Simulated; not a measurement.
# Timings for C2H4AlBS: LDA, CCSD(T) and more

C2H4AlBS has 9 atoms, and is taken here as neutral and with spin multiplicity 1. A run at the CCSD(T)/def2-TZVPP level (233 basis functions) finished in 3.1 min, on 2 threads of an AMD EPYC 7R43 (Zen 3). Every run below took under five minutes.

Neighbour distances include: Al–S 2.19 Å, C–S 1.76 Å, Al–C 1.93 Å, Al–B 2.27 Å. Single points, run with an electronic-structure code. Each run used 2 threads of an AMD EPYC 7R43 (Zen 3).

| Method | Basis | Energy (hartree) | Correlation energy (hartree) | HOMO–LUMO gap (eV) | Dipole (D) | Wall time | Notes |
| --- | --- | --- | --- | --- | --- | --- | --- |
| LDA | def2-TZVPP (233 functions) | −740.68376 | – | 2.39 | – | 4.1 s |  |
| revPBE-D4 | def2-TZVPP (233 functions) | −743.98648 | – | 2.50 | – | 6.5 s |  |
| B97M-V | def2-TZVPP (233 functions) | −743.97483 | – | 2.86 | – | 23 s |  |
| r²SCAN-D4 | def2-TZVPP (233 functions) | −744.00188 | – | 2.88 | 4.15 | 15 s | also forces |
| BHLYP-D4 | def2-TZVPP (233 functions) | −744.05678 | – | 5.93 | – | 10 s |  |
| HSE06-D4 | def2-TZVPP (233 functions) | −743.71711 | – | 3.51 | – | 8.5 s |  |
| PBE0-D4 | def2-TZVPP (233 functions) | −743.73701 | – | 4.27 | – | 11 s |  |
| B2PLYP | def2-TZVPP (233 functions) | −743.77465 | – | – | – | 18 s | 13 frozen orbitals |
| MP2 | def2-QZVPP (431 functions) | −742.95675 | −0.72515 | – | – | 63 s | 13 frozen orbitals |
| RPA@PBE | def2-TZVPP (233 functions) | −743.28816 | −1.13120 | – | – | 15 s | 13 frozen orbitals |
| CCSD(T) | def2-TZVPP (233 functions) | −742.96003 | −0.75108 | – | – | 3.1 min | 13 frozen orbitals |

At the same numerical settings on the same kind of machine, B2PLYP/def2-TZVPP took about 4.4 times as long as LDA/def2-TZVPP, RPA@PBE/def2-TZVPP about 3.6 times and CCSD(T)/def2-TZVPP about 46 times. No ratio to LDA/def2-TZVPP is drawn for r²SCAN-D4/def2-TZVPP or MP2/def2-QZVPP, since the runs differ in settings.

The CCSD(T)/def2-TZVPP run was launched with `dft run in.yaml --threads 2 --pin off --events-out ev --progress --plain --max-ram 4352MiB`.

Each time is the wall time of a single run on a shared host, where other jobs can slow it. The times of the program are those of a development build of December 2026. Unless noted, its times include a search for a lower state from other starts. The results hold for the settings shown, and need not be converged.
